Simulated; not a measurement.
CH4AlNSi at 6 levels of theory: results, times and hardware

CH4AlNSi has 8 atoms, and is taken here as neutral and with spin multiplicity 1. A run at the CCSD(T)/def2-TZVPP level (202 basis functions) took 43 s, on 2 threads of an Arm Neoverse V2. Every run below took under a minute.

Neighbour distances include: Al–Si 2.61 Å, Si–N 2.08 Å, Si–C 1.89 Å, Al–N 1.90 Å. Single points, computed with an electronic-structure code. Settings: def2-TZVPP (202 functions). Hardware for each run: 2 threads of an Arm Neoverse V2.

Method     Energy (hartree)  Correlation energy (hartree)  HOMO–LUMO gap (eV)  Wall time  Notes
PBE-D4     −626.77456        –                             –                   2.2 s
r²SCAN-D4  −627.06162        –                             –                   4.6 s
B3LYP-D4   −627.22561        –                             –                   2.8 s
PBE0-D4    −626.82279        –                             4.61                2.9 s
ωB97M-V    −627.09647        –                             –                   11 s
CCSD(T)    −626.09166        −0.62221                      –                   43 s       12 frozen orbitals

On like hardware and at like settings, r²SCAN-D4 took about 2.1 times as long as PBE-D4, ωB97M-V about 4.8 times and CCSD(T) about 20 times.

The CCSD(T) run was launched with:
    dft run in.yaml --threads 2 --pin off --events-out ev --progress --plain --max-ram 4352MiB

Times are wall-clock times, each measured once on a shared host, where other jobs can slow it. The program was a development build of December 2026, and later builds may differ in speed. Unless noted, its times include a search for a lower state from other starts. Results belong to these settings; their convergence is not shown here.
